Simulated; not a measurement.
# CH7BrGeSi: results and run times by method

CH7BrGeSi (SMILES C[SiH]([GeH3])Br) has 11 atoms, and is taken here as neutral and with spin multiplicity 3, which need not be its ground state. A run at the PBE0/def2-TZVPD level (254 basis functions) needed 49 s, on 2 threads of an Arm Neoverse V2.

Neighbour distances include: Si–Br 2.27 Å, Ge–Si 2.40 Å, Si–C 1.89 Å, Ge–H 1.54 to 1.55 Å. Single point, computed with an electronic-structure code. Settings: def2-TZVPD (254 functions); unrestricted. PBE0 took 49 s on 2 threads of an Arm Neoverse V2. Result: energy −4982.11996 hartree.

Another geometry was used too. Neighbour distances include: Si–Br 2.24 Å, Ge–Si 2.34 Å, Si–C 1.89 Å, Ge–H 1.49 to 1.50 Å. Single point, computed with an electronic-structure code. Settings: def2-SVP (131 functions); unrestricted; no search from other starts. r²SCAN-D4 took 3.9 s on 2 threads of an Intel Xeon 6975P-C (Granite Rapids). Result: energy −4982.05463 hartree.

The PBE0/def2-TZVPD run was launched with `dft run input.yaml --threads 2 --pin off --max-ram 4350MiB --events-out events.jsonl --progress --plain --runs-dir runs`.

Each time is the wall time of a single run on a shared host, where other jobs can slow it. The program was a development build of December 2026, and later builds may differ in speed. Unless noted, its times include a search for a lower state from other starts. The results hold for the settings shown, and need not be converged.
